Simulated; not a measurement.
# The cost of calculations on C2H3NOSe

C2H3NOSe has 8 atoms, and is taken here as neutral and with spin multiplicity 1. A run at the r²SCAN-D4/def2-SVP level (103 basis functions) took 0.58 s, on 2 threads of an AMD EPYC 9R45 (Zen 5).

Neighbour distances include: Se–O 1.58 Å, N–Se 1.94 Å, C–Se 2.04 to 2.41 Å, C–N 1.27 Å. Single points, run with an electronic-structure code. Each run used 2 threads of an AMD EPYC 9R45 (Zen 5).
- r²SCAN-D4 (def2-SVP, 103 functions; no search from other starts): 0.58 s; energy −2608.86229 hartree
- HF (STO-3G, 41 functions): 0.14 s; energy −2577.45594 hartree

No ratio is drawn from the two times, since the runs differ in settings.

The r²SCAN-D4/def2-SVP run was launched with `dft run input.yaml --threads 2 --pin off --max-ram 4350MiB --events-out events.jsonl --progress --plain --runs-dir runs`.

Each time is the wall time of a single run on a shared host, where other jobs can slow it. The times of the program are those of a development build of December 2026. Unless noted, its times include a search for a lower state from other starts. Results belong to these settings; their convergence is not shown here.
